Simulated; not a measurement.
# C2H6Br2GaN at 11 levels of theory: results, times and hardware

C2H6Br2GaN (SMILES C[N](C)[Ga]([Br])[Br]) has 12 atoms, and is taken here as neutral and with spin multiplicity 1. A run at the CCSD(T)/def2-TZVPP level (321 basis functions) took 13 s, on one NVIDIA H100 GPU and 2 threads of an AMD EPYC 7R13 (Zen 3). Every run below took under a minute.

Neighbour distances: Ga–Br 2.27 Å, Ga–N 1.80 Å, C–N 1.44 Å, C–H 1.09 to 1.10 Å. Single points, run with an electronic-structure code. Each one ran with one NVIDIA H100 GPU and 2 threads of an AMD EPYC 7R13 (Zen 3).

| Method | Basis | Energy (hartree) | Correlation energy (hartree) | HOMO–LUMO gap (eV) | Dipole (D) | Wall time | Notes |
| --- | --- | --- | --- | --- | --- | --- | --- |
| LDA | def2-TZVPP (321 functions) | −7196.58502 | – | 3.34 | – | 3.4 s |  |
| BLYP-D4 | def2-TZVPP (321 functions) | −7207.99848 | – | 3.43 | – | 2.7 s |  |
| B97M-V | def2-TZVPP (321 functions) | −7206.61990 | – | 4.05 | – | 6.0 s |  |
| r²SCAN-D4 | def2-TZVPP (321 functions) | −7207.80787 | – | 3.97 | 2.57 | 4.4 s | also forces |
| HSE06-D4 | def2-TZVPP (321 functions) | −7206.92567 | – | 4.86 | – | 3.2 s |  |
| PBE0-D4 | def2-TZVPP (321 functions) | −7206.92533 | – | 5.63 | – | 3.7 s |  |
| r²SCANh-D4 | def2-TZVPP (321 functions) | −7207.79096 | – | 4.75 | – | 3.3 s |  |
| PBE-QIDH | def2-TZVPP (321 functions) | −7205.94720 | – | – | – | 3.6 s | 30 frozen orbitals |
| MP2 | def2-QZVPP (618 functions) | −7204.34268 | −2.24958 | – | – | 9.0 s | 30 frozen orbitals |
| RPA@PBE | def2-TZVPP (321 functions) | −7203.91145 | −2.05619 | – | – | 3.9 s | 30 frozen orbitals |
| CCSD(T) | def2-TZVPP (321 functions) | −7203.35950 | −1.41128 | – | – | 13 s | 30 frozen orbitals |

No ratio to LDA/def2-TZVPP is drawn for the higher levels, because of different settings or a GPU on a shared host.

The CCSD(T)/def2-TZVPP run was launched with `dft run in.yaml --threads 2 --pin off --events-out ev --progress --plain --max-ram 22528MiB --backend cuda --devices 0, --max-vram 18GiB`.

Times are wall-clock times, each measured once on a host shared with other jobs, which makes it rough. Other jobs may have used the GPU too. The times of the program are those of a development build of December 2026. Unless noted, its times include a search for a lower state from other starts. Results belong to these settings; their convergence is not shown here.
